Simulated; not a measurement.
# How long does HSE06 take for RbNaF2?

The system is a crystal of composition RbNaF2. A run at the HSE06 level (4 atoms, 6×6×4 k mesh) took 38 s, on 4 threads of an Arm Neoverse V2. Every run below took under a minute.

Cell: 4 atoms, space group P4/mmm, edges of 3.901, 3.901 and 5.208 Å, angles of 90°, 19.82 Å³ per atom. Single points with forces, stress and bands on a path, computed with an electronic-structure code. Settings: no spin polarisation. Hardware for each run: 4 threads of an Arm Neoverse V2.
- PBE (plane waves to 420 eV with PAW; 8×8×6 mesh; also fields on a grid): 1.7 s; gap 4.67 eV, pressure −0.3 GPa
- r²SCAN (plane waves to 500 eV with PAW; 8×8×6 mesh; also fields on a grid): 3.9 s; gap 5.37 eV, pressure −1.7 GPa
- HSE06 (plane waves to 420 eV with PAW; 6×6×4 mesh): 38 s; gap 6.63 eV, pressure −1.1 GPa

No ratio to PBE is drawn for r²SCAN or HSE06, since the runs differ in settings.

The HSE06 run was launched with `dft run input.yaml --threads 4 --pin off --max-ram 3686MiB --backend cpu --events-out ev --progress --plain --runs-dir out`.

Times are wall-clock times, each measured once on a host shared with other jobs, which makes it rough. The times of the program are those of a development build of December 2026. Gaps are read on the k mesh, which can miss the band edges. The results hold for the settings shown, and need not be converged.
